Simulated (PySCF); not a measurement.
# What WP04 and PBE0 cost for C6H9NOS

C6H9NOS (SMILES N#CC1CCCS(=O)C1) has 18 atoms, and is taken here as neutral and with spin multiplicity 1. An NMR calculation at the PBE0/pcSseg-1 level (205 basis functions) needed 32 s in PySCF, on 1 thread of an Intel Xeon Platinum 8581C (Emerald Rapids). Every run below took under a minute.

Neighbour distances include: S–O 1.46 Å, C–S 1.85 to 1.86 Å, C–N 1.14 Å, C–C 1.45 to 1.54 Å. NMR calculations with field gradients, run with PySCF 2.14.0 (with in-house routines). Settings: pcSseg-1 (205 functions); density fitting; continuum solvent, acetonitrile.

| Method | Mean C shielding (ppm) | Mean H shielding (ppm) | HOMO–LUMO gap (eV) | Wall time | Hardware |
| --- | --- | --- | --- | --- | --- |
| PBE0 | 130.6 | 29.13 | 7.28 | 32 s | 1 thread, Intel Xeon Platinum 8581C (Emerald Rapids) |
| WP04 | 118.1 | 29.43 | 6.29 | 35 s | 1 thread, AMD EPYC 7B13 (Zen 3) |

No cost ratio is given, since the runs differ in hardware.

Each time is the wall time of a single run on a shared host, where other jobs can slow it. Results belong to these settings; their convergence is not shown here.
